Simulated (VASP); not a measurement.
# The cost of calculations on ZrCdF4

The system is a crystal of composition ZrCdF4. A run at the r²SCAN-D4 level (6 atoms, 8×8×8 k mesh) needed 12 min in VASP, with 1 MPI rank on an Intel Xeon.

Cell: 6 atoms, space group F-43m, edges of 5.808 Å, angles of 60°, 23.10 Å³ per atom. Single points with forces and stress, computed with VASP 6.6.1. Settings: an 8×8×8 k mesh; no spin polarisation. Each run used 1 MPI rank on an Intel Xeon.

| Method | Basis | Gap (eV) | Pressure (GPa) | Largest force (eV/Å) | Wall time | Notes |
| --- | --- | --- | --- | --- | --- | --- |
| PBE | PAW (Cd, F, Zr_sv), 600 eV | 0.06 | 0.5 | 0.222 | 3.2 min |  |
| r²SCAN-D4 | PAW (Cd, F, Zr_sv), 660 eV | 0.05 | −1.6 | 0.023 | 12 min | also fields on a grid |

No ratio is drawn from the two times, since the runs differ in settings. The time of r²SCAN-D4 includes a first step with PBE, which took 3.8 min.

Each step of the r²SCAN-D4 run was launched with `mpirun -np 1 vasp_std > vasp.out`.

Times are wall-clock times, each measured once on a shared host, where other jobs can slow it. Gaps are read on the k mesh, which can miss the band edges. The results hold for the settings shown, and need not be converged.
